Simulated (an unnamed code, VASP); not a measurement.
# What r²SCAN cost for InCl3

The system is a crystal of composition InCl3. A relaxation of cell and atoms at the r²SCAN+rVV10 level (8 atoms, 4×8×4 k mesh) needed 2.2 min in the unnamed code, on 4 threads of an Arm Neoverse V2.

Starting cell: 8 atoms, space group P2_1/m, edges of 7.182, 3.404 and 8.943 Å, angles of 90°, 102.2° and 90°, 26.71 Å³ per atom. Relaxation of cell and atoms, run with the unnamed code. Settings: plane waves to 500 eV with PAW; a 4×8×4 k mesh; no spin polarisation. r²SCAN+rVV10 took 2.2 min on 4 threads of an Arm Neoverse V2. Result: relaxed volume 24.60 Å³/atom, gap 3.37 eV.

The cell is the same as at the start above. Single point with forces and stress, run with VASP 6.6.1. Settings: plane waves to 500 eV with PAW (Cl, In_d); a 4×6×2 k mesh; no spin polarisation; PBEsol. Result: gap 3.06 eV, pressure −0.1 GPa.

The r²SCAN+rVV10 run was launched with `dft run input.yaml --threads 4 --pin off --max-ram 4608MiB --backend cpu --events-out ev --progress --plain --runs-dir out`.

Each time is the wall time of a single run on a host shared with other jobs, which makes it rough. The times of the unnamed code are those of a development build of December 2026. Gaps are read on the k mesh, which can miss the band edges. Results belong to these settings; their convergence is not shown here.
